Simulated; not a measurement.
# Timings for ErGe: LDA, r²SCAN and more

The system is a crystal of composition ErGe. A run at the r²SCAN level (4 atoms, 7×7×7 k mesh) took 2.2 min, on 4 threads of an Arm Neoverse V2. Every run below took under five minutes.

Cell: 4 atoms, space group Cmcm, edges of 5.697, 5.697 and 3.917 Å, angles of 90°, 90° and 136.6°, 21.82 Å³ per atom. Single points with forces, stress and bands on a path, computed with an electronic-structure code. Settings: all-electron LAPW; a 7×7×7 k mesh; spin-polarised. Each one ran with 4 threads of an Arm Neoverse V2.

| Method | Gap (eV) | Pressure (GPa) | Net moment (μB) | Wall time |
| --- | --- | --- | --- | --- |
| LDA | none | −1.4 | 5.00 | 4.4 min |
| PBEsol | none | 1.1 | 5.18 | 4.6 min |
| r²SCAN | none | 0.8 | 5.96 | 2.2 min |

No ratio to LDA is drawn for r²SCAN, because of possibly different states.

The r²SCAN run was launched with `dft run input.yaml --threads 4 --pin off --max-ram 12288MiB --backend cpu --events-out ev --progress --plain --runs-dir out`.

Each time is the wall time of a single run on a host shared with other jobs, which makes it rough. The program was a development build of December 2026, and later builds may differ in speed. With spin, its times can include a search for a lower state. Some runs may not have reached the lowest state. The results hold for the settings shown, and need not be converged.
